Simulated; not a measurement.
# Timings for CH3BSi: HF and r²SCAN

CH3BSi has 6 atoms, and is taken here with a charge of −1 and with spin multiplicity 2. A run at the r²SCAN-D4/def2-SVPD level (88 basis functions) needed 3.9 s, on 2 threads of an AMD EPYC 7R43 (Zen 3). Every run below took under ten seconds.

Neighbour distances: Si–C 1.93 Å, B–C 1.38 Å, C–H 1.08 Å, B–H 1.16 Å. No bond of normal length joins CH2BSi and H, which come within 2.18 Å. Single points, computed with an electronic-structure code. Settings: unrestricted. Hardware for each run: 2 threads of an AMD EPYC 7R43 (Zen 3).

| Method | Basis | Energy (hartree) | Wall time | Notes |
| --- | --- | --- | --- | --- |
| r²SCAN-D4 | def2-SVPD (88 functions) | −353.92353 | 3.9 s | no search from other starts |
| HF | STO-3G (22 functions) | −348.70776 | 0.63 s |  |

No cost ratio is given, since the runs differ in settings. The highest filled level lies above zero in at least one run, where the extra charge is then held only by the finite basis. ⟨S²⟩ of the unrestricted determinant reaches 1.20, against 0.75 for a pure spin state.

The r²SCAN-D4/def2-SVPD run was launched with `dft run input.yaml --threads 2 --pin off --max-ram 4350MiB --events-out events.jsonl --progress --plain --runs-dir runs`.

Each time is the wall time of a single run on a shared host, where other jobs can slow it. The times of the program are those of a development build of December 2026. Unless noted, its times include a search for a lower state from other starts. The results hold for the settings shown, and need not be converged.
